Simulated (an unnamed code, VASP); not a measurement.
# The cost of calculations on MoSeO

The system is a slab of composition MoSeO. A run at the HSE06 level (3 atoms, 6×6×1 k mesh) needed 33 s in the unnamed code, on one NVIDIA H100 GPU and 2 threads of an AMD EPYC 7R13 (Zen 3).

Cell: 3 atoms, edges of 3.058, 3.058 and 30.155 Å, angles of 90°, 90° and 120°. Single points with forces and stress, computed with the unnamed code. Settings: no spin polarisation.

| Method | Basis | k mesh | Gap (eV) | Largest force (eV/Å) | Wall time | Hardware | Notes |
| --- | --- | --- | --- | --- | --- | --- | --- |
| PBE | PAW, 420 eV | 6×6×1 | 0.79 | 0.345 | 1.8 s | 4 threads, Arm Neoverse V1 |  |
| r²SCAN | PAW, 500 eV | 12×12×1 | 0.87 | 0.002 | 11 s | 2 threads, AMD EPYC 7R13 (Zen 3) | also bands on a path |
| HF | PAW, 420 eV | 6×6×1 | 6.17 | 1.087 | 78 s | 1 × NVIDIA H100 + 2 threads, AMD EPYC 7R13 (Zen 3) | also bands on a path and fields on a grid |
| HSE06 | PAW, 420 eV | 6×6×1 | 1.32 | 0.376 | 33 s | 1 × NVIDIA H100 + 2 threads, AMD EPYC 7R13 (Zen 3) | also bands on a path and fields on a grid |
| PBE0 | PAW, 420 eV | 6×6×1 | 2.00 | 0.379 | 28 s | 1 × NVIDIA H100 + 2 threads, AMD EPYC 7R13 (Zen 3) | also bands on a path |

No ratio to PBE is drawn for r²SCAN, HSE06 or PBE0, since the runs differ in hardware and settings. The gap is 0.53 eV wider with HSE06 than with PBE.

Another structure of this composition, at the start: 3 atoms, edges of 3.067, 3.067 and 30.155 Å, angles of 90°, 90° and 120°. Relaxations of the atoms and part of the cell, run with the unnamed code. Settings: a 12×12×1 k mesh; no spin polarisation. Each run used one NVIDIA H100 GPU and 2 threads of an AMD EPYC 7R13 (Zen 3).

| Method | Basis | Gap (eV) | Wall time | Notes |
| --- | --- | --- | --- | --- |
| PBEsol | PAW, 420 eV | 0.88 | 14 s |  |
| r²SCAN | PAW, 500 eV | 0.87 | 13 s | also fields on a grid |

No ratio is drawn from the two times, since the runs differ in settings.

Cell: 3 atoms, edges of 3.058, 3.058 and 30.155 Å, angles of 90°, 90° and 120°. Single points with forces and stress, computed with VASP 6.6.1. Settings: plane waves to 520 eV with PAW (Mo_sv, O, Se); no spin polarisation.

| Method | k mesh | Gap (eV) | Largest force (eV/Å) |
| --- | --- | --- | --- |
| PBE | 12×12×1 | 0.79 | 0.395 |
| r²SCAN | 12×12×1 | 0.88 | 0.064 |
| HSE06 | 6×6×1 | 1.31 | 0.362 |

The gap is 0.09 eV wider with r²SCAN than with PBE.

The starting cell is the same as just above. Relaxation of the atoms and part of the cell, computed with the unnamed code. Settings: plane waves to 420 eV with PAW; a 6×6×1 k mesh; no spin polarisation. HSE06 took 2.0 min on one NVIDIA H100 GPU and 2 threads of an AMD EPYC 7R13 (Zen 3). Result: gap 1.38 eV.

Each step of the HSE06 (VASP) run was launched with `mpirun -np 1 vasp_std > vasp.out`.

Times are wall-clock times, each measured once on a host shared with other jobs, which makes it rough. Other jobs may have used the GPU too. The times of the unnamed code are those of a development build of December 2026. Gaps lie between the cell's highest filled and lowest empty level on the k mesh. The results hold for the settings shown, and need not be converged.
